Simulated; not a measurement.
# Timings for La7: PBE, PBE0 and more

La7 has 7 atoms, and is taken here with a charge of +1 and with spin multiplicity 3, which need not be its ground state. A run at the PBE0-D4/def2-TZVP level (280 basis functions) needed 3.8 min, on 4 threads of an Intel Xeon Platinum 8259CL (Cascade Lake), building on an earlier run. Every run below took under five minutes.

Neighbour distances: La–La 3.43 to 5.05 Å. Single points, computed with an electronic-structure code. Settings: def2-TZVP (280 functions); unrestricted; no search from other starts; core potential; started from an earlier run. Hardware for each run: 4 threads of an Intel Xeon Platinum 8259CL (Cascade Lake).

| Method | Energy (hartree) | Wall time |
| --- | --- | --- |
| PBE-D4 | −220.95368 | 2.6 min |
| BHLYP-D4 | −220.08337 | 3.8 min |
| PBE0-D4 | −220.74644 | 3.8 min |

No ratio to PBE-D4 is drawn for BHLYP-D4 or PBE0-D4, because of a start from an earlier run. ⟨S²⟩ of the unrestricted determinant reaches 5.53, against 2.00 for a pure spin state.

The PBE0-D4 run was launched with `dft run in.yaml --threads 4 --pin off --events-out ev --progress --plain --max-ram 8704MiB`.

Times are wall-clock times, each measured once on a host shared with other jobs, which makes it rough. The times of the program are those of a development build of December 2026. Results belong to these settings; their convergence is not shown here.
